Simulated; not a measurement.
# GeSi2H2F at 4 levels of theory: results, times and hardware

GeSi2H2F (SMILES F[SiH2][Si]#[Ge]) has 6 atoms, and is taken here as neutral and with spin multiplicity 2. A run at the CCSD(T)/def2-SVP level (92 basis functions) took 49 s, on 2 threads of an Intel Xeon Platinum 8375C (Ice Lake). Every run below took under five minutes.

Neighbour distances: Ge–Si 2.24 Å, Si–Si 2.33 Å, Si–F 1.63 Å, Si–H 1.49 Å. Single points, run with an electronic-structure code. Settings: unrestricted. Hardware for each run: 2 threads of an Intel Xeon Platinum 8375C (Ice Lake).
- PBE0 (def2-TZVPD, 198 functions; also forces): 50 s; energy −2756.47930 hartree, dipole 1.85 D
- MP2 (def2-TZVPP, 191 functions; 20 frozen orbitals): 2.2 min; energy −2754.55357 hartree, correlation energy −0.66079 hartree
- CCSD(T) (def2-SVP, 92 functions; 20 frozen orbitals): 49 s; energy −2753.89350 hartree, correlation energy −0.60189 hartree

No ratio to PBE0/def2-TZVPD is drawn for MP2/def2-TZVPP or CCSD(T)/def2-SVP, since the runs differ in settings. ⟨S²⟩ of the unrestricted determinant reaches 1.44, against 0.75 for a pure spin state. The T1 diagnostic reaches 0.056, so coupled cluster is less dependable here than usual.

Another geometry was used too. Neighbour distances: Ge–Si 2.20 Å, Si–Si 2.28 Å, Si–F 1.63 Å, Si–H 1.47 Å. Single point, computed with an electronic-structure code. Settings: def2-SVP (92 functions); unrestricted; no search from other starts. r²SCAN-D4 took 7.2 s on 2 threads of an Intel Xeon Platinum 8375C (Ice Lake). Result: energy −2756.38064 hartree.

The CCSD(T)/def2-SVP run was launched with `dft run input.yaml --threads 2 --pin off --max-ram 4350MiB --events-out events.jsonl --progress --plain --runs-dir runs`.

Each time is the wall time of a single run on a shared host, where other jobs can slow it. The times of the program are those of a development build of December 2026. Unless noted, its times include a search for a lower state from other starts. Results belong to these settings; their convergence is not shown here.
